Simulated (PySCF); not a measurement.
# C6H5FOS2: results and run times by method

C6H5FOS2 (SMILES CC(=S)Oc1ccc(F)s1) has 15 atoms, and is taken here as neutral and with spin multiplicity 1. A run at the B3LYP/def2-SVP level (173 basis functions) took 20 s in PySCF, on 1 thread of an Arm Neoverse N1. Every run below took under a minute.

Neighbour distances include: C–S 1.63 to 1.75 Å, C–F 1.33 Å, C–O 1.34 to 1.36 Å, C–C 1.35 to 1.49 Å. Single points, computed with PySCF 2.14.0 (with in-house routines). Settings: density fitting. Each run used 1 thread of an Arm Neoverse N1.

| Method | Basis | Energy (hartree) | HOMO–LUMO gap (eV) | Dipole (D) | Wall time | Notes |
| --- | --- | --- | --- | --- | --- | --- |
| BLYP | 6-31+G* (198 functions) | −1202.89514 | 2.74 | 2.11 | 23 s | continuum solvent, dichloromethane |
| B3LYP | def2-SVP (173 functions) | −1202.52715 | 4.38 | 2.03 | 20 s | continuum solvent, acetonitrile |

No cost ratio is given, since the runs differ in settings.

Each time is the wall time of a single run on a shared host, where other jobs can slow it. Results belong to these settings; their convergence is not shown here.
